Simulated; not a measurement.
# The cost of calculations on CH5NO2Si

CH5NO2Si has 10 atoms, and is taken here as neutral and with spin multiplicity 1. A run at the CCSD(T)/def2-TZVPP level (236 basis functions) needed 1.7 min, on 4 threads of an Arm Neoverse V2.

Neighbour distances include: Si–O 1.74 to 1.96 Å, C–O 1.24 Å, C–N 1.32 Å, Si–H 1.53 Å. Single points, run with an electronic-structure code. Each run used 4 threads of an Arm Neoverse V2.

| Method | Basis | Energy (hartree) | Correlation energy (hartree) | HOMO–LUMO gap (eV) | Dipole (D) | Wall time | Notes |
| --- | --- | --- | --- | --- | --- | --- | --- |
| PBE-D4 | def2-TZVPP (236 functions) | −535.53506 | – | 2.32 | 5.87 | 1.8 s | also forces |
| r²SCAN-D4 | def2-TZVPP (236 functions) | −535.79443 | – | 2.65 | 6.13 | 3.6 s | also forces |
| B3LYP-D4 | def2-TZVPP (236 functions) | −535.98563 | – | 3.92 | 6.05 | 3.0 s | also forces |
| PBE0-D4 | def2-TZVPP (236 functions) | −535.55944 | – | 4.34 | – | 2.0 s |  |
| ωB97X-V | def2-TZVPP (236 functions) | −535.81710 | – | 8.89 | – | 5.5 s |  |
| B2PLYP | def2-TZVPP (236 functions) | −535.65460 | – | – | – | 4.0 s | 9 frozen orbitals |
| MP2 | def2-QZVPP (448 functions) | −535.07901 | −1.03473 | – | – | 15 s | 9 frozen orbitals |
| CCSD(T) | def2-TZVPP (236 functions) | −535.05371 | −1.02984 | – | – | 1.7 min | 9 frozen orbitals |

With matching settings and hardware, r²SCAN-D4/def2-TZVPP took about 2.0 times as long as PBE-D4/def2-TZVPP, and B3LYP-D4/def2-TZVPP about 1.7 times. No ratio to PBE-D4/def2-TZVPP is drawn for the other higher levels, since the runs differ in settings.

The CCSD(T)/def2-TZVPP run was launched with `dft run in.yaml --threads 4 --pin off --events-out ev --progress --plain --max-ram 10444MiB`.

Times are wall-clock times, each measured once on a host shared with other jobs, which makes it rough. The program was a development build of December 2026, and later builds may differ in speed. Unless noted, its times include a search for a lower state from other starts. Results belong to these settings; their convergence is not shown here.
